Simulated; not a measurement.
# CH5MgSi: results and run times by method

CH5MgSi (SMILES [CH3][MgH-][SiH]) has 8 atoms, and is taken here with a charge of −1 and with spin multiplicity 3, which need not be its ground state. A run at the r²SCAN-D4/def2-SVPD level (105 basis functions) took 3.6 s, on 2 threads of an Arm Neoverse V1.

Neighbour distances include: Mg–Si 2.52 Å, Mg–C 2.19 Å, Si–H 1.55 Å, Mg–H 2.12 Å. Single points, computed with an electronic-structure code. Settings: unrestricted. Each one ran with 2 threads of an Arm Neoverse V1.

| Method | Basis | Energy (hartree) | Wall time | Notes |
| --- | --- | --- | --- | --- |
| r²SCAN-D4 | def2-SVPD (105 functions) | −530.35527 | 3.6 s | no search from other starts |
| HF | STO-3G (28 functions) | −522.70551 | 0.12 s |  |

No cost ratio is given, since the runs differ in settings.

The r²SCAN-D4/def2-SVPD run was launched with `dft run input.yaml --threads 2 --pin off --max-ram 4350MiB --events-out events.jsonl --progress --plain --runs-dir runs`.

Times are wall-clock times, each measured once on a host shared with other jobs, which makes it rough. The times of the program are those of a development build of December 2026. Unless noted, its times include a search for a lower state from other starts. The results hold for the settings shown, and need not be converged.
